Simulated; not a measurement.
What PBE and full CI cost for SiH3O

SiH3O (SMILES [O-][SiH3]) has 5 atoms, and is taken here with a charge of −1 and with spin multiplicity 3, which need not be its ground state. A run at the full CI/STO-3G level (17 basis functions) needed 1.6 s, on 1 thread of an Arm Neoverse V1. Every run below took under a minute.

Neighbour distances: Si–O 1.53 Å, Si–H 1.52 Å. Single points, computed with an electronic-structure code. Settings: STO-3G (17 functions); unrestricted. Each one ran with 1 thread of an Arm Neoverse V1.

Method    Energy (hartree)  Correlation energy (hartree)  Wall time  Notes
PBE       −361.35409        –                             10 s
SVWN5     −359.81518        –                             4.2 s
r²SCAN    −361.55400        –                             44 s
HF        −360.65939        –                             0.28 s
B3LYP     −361.60698        –                             10 s
HSE06     −361.39612        –                             12 s
PBE0      −361.40577        –                             8.7 s
B2PLYP    −361.33192        –                             9.0 s      6 frozen orbitals
MP2       −360.70686        −0.04747                      0.42 s     6 frozen orbitals
RPA@PBE   −360.80863        −0.18937                      13 s       6 frozen orbitals
CCSD(T)   −360.73564        −0.07626                      0.54 s     6 frozen orbitals
CCSDT     −360.73677        −0.07738                      1.3 s      6 frozen orbitals
CCSDT(Q)  −360.73687        −0.07748                      1.6 s      6 frozen orbitals
CCSDTQ    −360.73683        −0.07744                      57 s       6 frozen orbitals
full CI   −360.73681        –                             1.6 s      6 frozen orbitals

No ratio to PBE is drawn for the higher levels, because of different settings or searches for a lower state. CCSDTQ lies 1.19 millihartree below CCSD(T). The T1 diagnostic reaches 0.068, so coupled cluster is less dependable here than usual.

The full CI run was launched with:
    dft run input.yaml --threads 1 --pin off --max-ram 2610MiB --events-out events.jsonl --progress --plain --runs-dir runs

Times are wall-clock times, each measured once on a host shared with other jobs, which makes it rough. The times of the program are those of a development build of December 2026. Unless noted, its times include a search for a lower state from other starts. The results hold for the settings shown, and need not be converged.
